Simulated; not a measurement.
# Timings for LaCl3: PBEsol and r²SCAN

The system is a periodic cell of composition LaCl3. A relaxation of cell and atoms at the r²SCAN+rVV10 level (8 atoms, 4×4×6 k mesh) took 3.3 min, on 4 threads of an Arm Neoverse V1.

Starting cell: 8 atoms, space group P-1, edges of 7.204, 7.645 and 5.448 Å, angles of 61.2°, 74.4° and 65.7°, 29.83 Å³ per atom. Relaxation of cell and atoms, computed with an electronic-structure code. Settings: plane waves to 500 eV with PAW; a 4×4×6 k mesh; no spin polarisation. r²SCAN+rVV10 took 3.3 min on 4 threads of an Arm Neoverse V1. Result: relaxed volume 29.68 Å³/atom, gap 4.76 eV.

Starting cell: 8 atoms, space group P-1, edges of 6.146, 6.226 and 6.245 Å, angles of 69.7°, 79.7° and 75°, 26.93 Å³ per atom. Relaxation of cell and atoms, computed with an electronic-structure code. Further output: fields on a grid. Settings: plane waves to 420 eV with PAW; a 4×4×4 k mesh; no spin polarisation. PBEsol took 4.0 min on 4 threads of an Arm Neoverse V1. Result: relaxed volume 29.83 Å³/atom, gap 4.22 eV.

The r²SCAN+rVV10 run was launched with `dft run input.yaml --threads 4 --pin off --max-ram 4608MiB --backend cpu --events-out ev --progress --plain --runs-dir out`.

Times are wall-clock times, each measured once on a host shared with other jobs, which makes it rough. The program was a development build of December 2026, and later builds may differ in speed. Gaps are read on the k mesh, which can miss the band edges. The results hold for the settings shown, and need not be converged.
